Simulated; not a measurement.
# C3H2Cl2: results and run times by method

C3H2Cl2 (SMILES ClC1=CC1Cl) has 7 atoms, and is taken here as neutral and with spin multiplicity 1. A run at the CCSD(T)/def2-TZVPP level (205 basis functions) finished in 1.7 min, on 2 threads of an Arm Neoverse V1. Every run below took under five minutes.

Neighbour distances: C–Cl 1.67 to 1.79 Å, C–C 1.29 to 1.48 Å, C–H 1.08 to 1.09 Å. Single points, run with an electronic-structure code. Hardware for each run: 2 threads of an Arm Neoverse V1.

| Method | Basis | Energy (hartree) | Correlation energy (hartree) | HOMO–LUMO gap (eV) | Dipole (D) | Wall time | Notes |
| --- | --- | --- | --- | --- | --- | --- | --- |
| LDA | def2-TZVPP (205 functions) | −1031.87054 | – | 4.90 | – | 1.6 s |  |
| revPBE-D4 | def2-TZVPP (205 functions) | −1035.72693 | – | 5.06 | – | 2.6 s |  |
| B97M-V | def2-TZVPP (205 functions) | −1035.66600 | – | 5.72 | – | 11 s |  |
| r²SCAN-D4 | def2-TZVPP (205 functions) | −1035.77164 | – | 5.52 | 2.29 | 6.5 s | also forces |
| HSE06-D4 | def2-TZVPP (205 functions) | −1035.44289 | – | 6.51 | – | 4.3 s |  |
| PBE0-D4 | def2-TZVPP (205 functions) | −1035.46510 | – | 7.30 | – | 4.0 s |  |
| r²SCAN0-D4 | def2-TZVPP (205 functions) | −1035.74989 | – | 7.57 | – | 7.0 s |  |
| B2PLYP | def2-TZVPP (205 functions) | −1035.53462 | – | – | – | 7.0 s | 13 frozen orbitals |
| MP2 | def2-QZVPP (371 functions) | −1034.67926 | −0.91740 | – | – | 22 s | 13 frozen orbitals |
| RPA@PBE | def2-TZVPP (205 functions) | −1035.03613 | −1.35697 | – | – | 6.0 s | 13 frozen orbitals |
| CCSD(T) | def2-TZVPP (205 functions) | −1034.66177 | −0.93014 | – | – | 1.7 min | 13 frozen orbitals |

On like hardware and at like settings, B2PLYP/def2-TZVPP took about 4.5 times as long as LDA/def2-TZVPP, RPA@PBE/def2-TZVPP about 3.9 times and CCSD(T)/def2-TZVPP about 65 times. No ratio to LDA/def2-TZVPP is drawn for r²SCAN-D4/def2-TZVPP or MP2/def2-QZVPP, since the runs differ in settings.

The CCSD(T)/def2-TZVPP run was launched with `dft run in.yaml --threads 2 --pin off --events-out ev --progress --plain --max-ram 4352MiB`.

Each time is the wall time of a single run on a host shared with other jobs, which makes it rough. The times of the program are those of a development build of December 2026. Unless noted, its times include a search for a lower state from other starts. Results belong to these settings; their convergence is not shown here.
